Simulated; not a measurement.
# What HF and r²SCAN cost for C4H5B2Br

C4H5B2Br (SMILES BC1=CC(Br)=CB1) has 12 atoms, and is taken here as neutral and with spin multiplicity 1. A run at the r²SCAN-D4/def2-SVP level (141 basis functions) finished in 7.5 s, on 2 threads of an AMD EPYC (Zen 3). Every run below took under ten seconds.

Neighbour distances include: C–Br 1.89 Å, C–C 1.34 to 1.48 Å, B–C 1.54 to 1.60 Å, C–H 1.08 Å. Single points, run with an electronic-structure code. Each one ran with 2 threads of an AMD EPYC (Zen 3).

| Method | Basis | Energy (hartree) | HOMO–LUMO gap (eV) | Wall time | Notes |
| --- | --- | --- | --- | --- | --- |
| r²SCAN-D4 | def2-SVP (141 functions) | −2778.60693 | 1.96 | 7.5 s | no search from other starts |
| HF | STO-3G (53 functions) | −2745.87157 | – | 1.5 s |  |

No ratio is drawn from the two times, since the runs differ in settings.

The r²SCAN-D4/def2-SVP run was launched with `dft run input.yaml --threads 2 --pin off --max-ram 5220MiB --events-out events.jsonl --progress --plain --runs-dir runs`.

Each time is the wall time of a single run on a shared host, where other jobs can slow it. The program was a development build of December 2026, and later builds may differ in speed. Unless noted, its times include a search for a lower state from other starts. The results hold for the settings shown, and need not be converged.
